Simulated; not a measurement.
Timings for C2HAlN: r²SCAN, PBE0 and more

C2HAlN (SMILES [CH+]=C=[N][Al]) has 5 atoms, and is taken here with a charge of +1 and with spin multiplicity 1. A run at the PBE0/def2-TZVPD level (163 basis functions) took 15 s, on 1 thread of an Intel Xeon at 2.5 GHz (Skylake/Cascade Lake). Every run below took under a minute.

Neighbour distances: Al–N 1.77 Å, C–N 1.24 Å, C–C 1.25 Å, C–H 1.06 Å. Single points, run with an electronic-structure code. Each run used 1 thread of an Intel Xeon at 2.5 GHz (Skylake/Cascade Lake).

Method     Basis                    Energy (hartree)  Wall time  Notes
r²SCAN-D4  def2-SVP (65 functions)  −373.28885        2.6 s      no search from other starts
HF         STO-3G (25 functions)    −367.80665        0.53 s

No ratio is drawn from the two times, since the runs differ in settings.

Another geometry was used too. Neighbour distances: Al–N 2.14 Å, C–N 1.20 Å, C–C 1.31 Å, C–H 1.08 Å. Single point, run with an electronic-structure code. Settings: def2-TZVPD (163 functions). PBE0 took 15 s on 1 thread of an Intel Xeon at 2.5 GHz (Skylake/Cascade Lake). Result: energy −373.33837 hartree.

The PBE0/def2-TZVPD run was launched with:
    dft run input.yaml --threads 1 --pin off --max-ram 2610MiB --events-out events.jsonl --progress --plain --runs-dir runs

Each time is the wall time of a single run on a shared host, where other jobs can slow it. The program was a development build of December 2026, and later builds may differ in speed. Unless noted, its times include a search for a lower state from other starts. Results belong to these settings; their convergence is not shown here.
